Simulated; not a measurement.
# What PBE and CCSD(T) cost for CHSSi

CHSSi (SMILES C#[Si][S-]) has 4 atoms, and is taken here with a charge of −1 and with spin multiplicity 1. A run at the CCSD(T)/def2-TZVPPD level (153 basis functions) needed 8.0 s, on 2 threads of an Arm Neoverse V1. Every run below took under ten seconds.

Neighbour distances: Si–S 2.00 Å, Si–C 1.63 Å, C–H 1.08 Å. Single points, computed with an electronic-structure code. Settings: def2-TZVPPD (153 functions). Each one ran with 2 threads of an Arm Neoverse V1.

| Method | Energy (hartree) | Correlation energy (hartree) | HOMO–LUMO gap (eV) | Wall time | Notes |
| --- | --- | --- | --- | --- | --- |
| PBE-D4 | −726.04895 | – | – | 1.4 s |  |
| r²SCAN-D4 | −726.33354 | – | – | 3.4 s |  |
| B3LYP-D4 | −726.45205 | – | – | 2.3 s |  |
| PBE0-D4 | −726.09906 | – | 3.88 | 2.0 s |  |
| ωB97M-V | −726.35014 | – | – | 7.0 s |  |
| CCSD(T) | −725.40443 | −0.51284 | – | 8.0 s | 11 frozen orbitals |

On like hardware and at like settings, r²SCAN-D4 took about 2.3 times as long as PBE-D4, ωB97M-V about 4.8 times and CCSD(T) about 5.5 times.

The CCSD(T) run was launched with `dft run in.yaml --threads 2 --pin off --events-out ev --progress --plain --max-ram 4352MiB`.

Times are wall-clock times, each measured once on a host shared with other jobs, which makes it rough. The program was a development build of December 2026, and later builds may differ in speed. Unless noted, its times include a search for a lower state from other starts. Results belong to these settings; their convergence is not shown here.
